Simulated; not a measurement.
# How long does PBE0 take for C9H11BO2?

C9H11BO2 has 23 atoms, and is taken here as neutral and with spin multiplicity 3, which need not be its ground state. A run at the PBE0-D4/def2-TZVP level (438 basis functions) took 5.8 min, on 4 threads of an Arm Neoverse V1.

Neighbour distances include: C–O 1.30 Å, B–O 1.57 Å, C–C 1.40 to 1.47 Å, B–C 1.61 Å. Single points, run with an electronic-structure code. Settings: def2-TZVP (438 functions); unrestricted; no search from other starts. Each run used 4 threads of an Arm Neoverse V1.

| Method | Energy (hartree) | Wall time | Notes |
| --- | --- | --- | --- |
| PBE-D4 | −524.42395 | 65 s | started from an earlier run |
| r²SCAN-D4 | −524.77174 | 2.0 min | started from an earlier run |
| PBE0-D4 | −524.45331 | 5.8 min |  |

No ratio to PBE-D4 is drawn for r²SCAN-D4 or PBE0-D4, because of different settings or a start from an earlier run.

The PBE0-D4 run was launched with `dft run in.yaml --threads 4 --pin off --events-out ev --progress --plain --max-ram 6963MiB`.

Times are wall-clock times, each measured once on a shared host, where other jobs can slow it. The program was a development build of December 2026, and later builds may differ in speed. The results hold for the settings shown, and need not be converged.
